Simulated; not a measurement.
# C2H9BSSi at 11 levels of theory: results, times and hardware

C2H9BSSi has 14 atoms, and is taken here as neutral and with spin multiplicity 1. A run at the CCSD(T)/def2-TZVPP level (303 basis functions) finished in 14 min, on 4 threads of an Arm Neoverse V1.

Neighbour distances include: Si–S 2.26 Å, B–S 2.07 Å, Si–C 1.87 Å, B–Si 1.95 Å. Single points, computed with an electronic-structure code. Each one ran with 4 threads of an Arm Neoverse V1.

| Method | Basis | Energy (hartree) | Correlation energy (hartree) | HOMO–LUMO gap (eV) | Dipole (D) | Wall time | Notes |
| --- | --- | --- | --- | --- | --- | --- | --- |
| LDA | def2-TZVPP (303 functions) | −790.62589 | – | 4.52 | – | 1.8 s |  |
| BLYP-D4 | def2-TZVPP (303 functions) | −794.17224 | – | 4.62 | – | 2.8 s |  |
| B97M-V | def2-TZVPP (303 functions) | −794.07031 | – | 5.09 | – | 13 s |  |
| r²SCAN-D4 | def2-TZVPP (303 functions) | −794.10968 | – | 5.10 | 2.85 | 6.5 s | also forces |
| HSE06-D4 | def2-TZVPP (303 functions) | −793.81990 | – | 5.77 | – | 4.7 s |  |
| PBE0-D4 | def2-TZVPP (303 functions) | −793.84206 | – | 6.53 | – | 4.3 s |  |
| r²SCANh-D4 | def2-TZVPP (303 functions) | −794.10377 | – | 5.79 | – | 7.5 s |  |
| B2PLYP | def2-TZVPP (303 functions) | −793.86779 | – | – | – | 8.0 s | 13 frozen orbitals |
| MP2 | def2-QZVPP (581 functions) | −793.03251 | −0.83165 | – | – | 37 s | 13 frozen orbitals |
| RPA@PBE | def2-TZVPP (303 functions) | −793.48604 | −1.36808 | – | – | 7.5 s | 13 frozen orbitals |
| CCSD(T) | def2-TZVPP (303 functions) | −793.05720 | −0.88124 | – | – | 14 min | 13 frozen orbitals |

With matching settings and hardware, B2PLYP/def2-TZVPP took about 4.5 times as long as LDA/def2-TZVPP, RPA@PBE/def2-TZVPP about 4.2 times and CCSD(T)/def2-TZVPP about 470 times. No ratio to LDA/def2-TZVPP is drawn for r²SCAN-D4/def2-TZVPP or MP2/def2-QZVPP, since the runs differ in settings.

The CCSD(T)/def2-TZVPP run was launched with `dft run in.yaml --threads 4 --pin off --events-out ev --progress --plain --max-ram 10444MiB`.

Times are wall-clock times, each measured once on a host shared with other jobs, which makes it rough. The program was a development build of December 2026, and later builds may differ in speed. Unless noted, its times include a search for a lower state from other starts. Results belong to these settings; their convergence is not shown here.
